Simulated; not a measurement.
# What PBE and CCSD(T) cost for CH4AlSi

CH4AlSi has 7 atoms, and is taken here as neutral and with spin multiplicity 2. A run at the CCSD(T)/def2-TZVPP level (171 basis functions) took 70 s, on 2 threads of an Arm Neoverse V2. Every run below took under five minutes.

Neighbour distances include: Al–Si 2.45 Å, Si–C 1.79 Å, Al–C 1.86 Å, Si–H 1.49 Å. Single points, run with an electronic-structure code. Settings: def2-TZVPP (171 functions); unrestricted. Each run used 2 threads of an Arm Neoverse V2.

| Method | Energy (hartree) | Correlation energy (hartree) | Wall time | Notes |
| --- | --- | --- | --- | --- |
| PBE-D4 | −572.01478 | – | 3.4 s |  |
| r²SCAN-D4 | −572.27646 | – | 8.5 s |  |
| B3LYP-D4 | −572.40569 | – | 4.4 s |  |
| PBE0-D4 | −572.06788 | – | 4.9 s |  |
| ωB97M-V | −572.28158 | – | 16 s |  |
| CCSD(T) | −571.37137 | −0.40565 | 70 s | 11 frozen orbitals |

No ratio to PBE-D4 is drawn for the higher levels, because of different settings or searches for a lower state.

The CCSD(T) run was launched with `dft run in.yaml --threads 2 --pin off --events-out ev --progress --plain --max-ram 4352MiB`.

Each time is the wall time of a single run on a shared host, where other jobs can slow it. The times of the program are those of a development build of December 2026. Unless noted, its times include a search for a lower state from other starts. Results belong to these settings; their convergence is not shown here.
